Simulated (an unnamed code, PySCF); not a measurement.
The cost of calculations on C4H3ClF4

C4H3ClF4 (SMILES FC1CC1(Cl)C(F)(F)F) has 12 atoms, and is taken here as neutral and with spin multiplicity 1. An NMR calculation at the PBE0/IGLO-II level (229 basis functions) finished in 29 s in PySCF, on 1 thread of an Arm Neoverse V1.

Neighbour distances: C–Cl 1.76 Å, C–F 1.34 to 1.35 Å, C–C 1.49 to 1.51 Å, C–H 1.08 Å. NMR calculations, run with PySCF 2.14.0 (with in-house routines). Settings: density fitting. Each one ran with 1 thread of an Arm Neoverse V1.

Method  Basis                        Mean C shielding (ppm)  Mean H shielding (ppm)  HOMO–LUMO gap (eV)  Wall time  Notes
B97-D   aug-cc-pVDZ (238 functions)  122.5                   29.11                   5.81                57 s       also field gradients
PBE0    IGLO-II (229 functions)      118.0                   29.51                   8.36                29 s       also field gradients
ωB97X   pcseg-1 (145 functions)      125.7                   29.22                   13.05               21 s

No ratio to B97-D/aug-cc-pVDZ is drawn for PBE0/IGLO-II or ωB97X/pcseg-1, since the runs differ in settings.

Neighbour distances: C–Cl 1.76 Å, C–F 1.34 to 1.35 Å, C–C 1.49 to 1.51 Å, C–H 1.08 Å. Single point, computed with the unnamed code. Settings: def2-SVP (145 functions); no search from other starts. r²SCAN-D4 result: energy −1012.92616 hartree.

The r²SCAN-D4/def2-SVP run was launched with:
    dft run input.yaml --threads 4 --pin off --max-ram 7830MiB --events-out events.jsonl --progress --plain --runs-dir runs

Each time is the wall time of a single run on a host shared with other jobs, which makes it rough. The unnamed code was a development build of December 2026. The results hold for the settings shown, and need not be converged.
